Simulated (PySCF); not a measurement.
# Timings for C9H7NS: B97-2 and PBE0

C9H7NS (SMILES c1ccc(-c2cccs2)nc1) has 18 atoms, and is taken here as neutral and with spin multiplicity 1. An NMR calculation at the PBE0/pcSseg-1 level (229 basis functions) finished in 42 s in PySCF, on 1 thread of an AMD EPYC 7B13 (Zen 3).

Neighbour distances: C–S 1.71 to 1.73 Å, C–N 1.33 to 1.34 Å, C–C 1.37 to 1.46 Å, C–H 1.09 to 1.10 Å. NMR calculations, run with PySCF 2.14.0 (with in-house routines). Settings: density fitting.

| Method | Basis | Mean C shielding (ppm) | Mean H shielding (ppm) | HOMO–LUMO gap (eV) | Wall time | Hardware | Notes |
| --- | --- | --- | --- | --- | --- | --- | --- |
| B97-2 | pcSseg-2 (501 functions) | 42.6 | 23.61 | 4.60 | 5.0 min | 2 threads, Intel Xeon at 2.5 GHz |  |
| PBE0 | pcSseg-1 (229 functions) | 44.5 | 23.39 | 4.91 | 42 s | 1 thread, AMD EPYC 7B13 (Zen 3) | continuum solvent, chloroform |

No cost ratio is given, since the runs differ in hardware and settings.

Times are wall-clock times, each measured once on a host shared with other jobs, which makes it rough. Results belong to these settings; their convergence is not shown here.
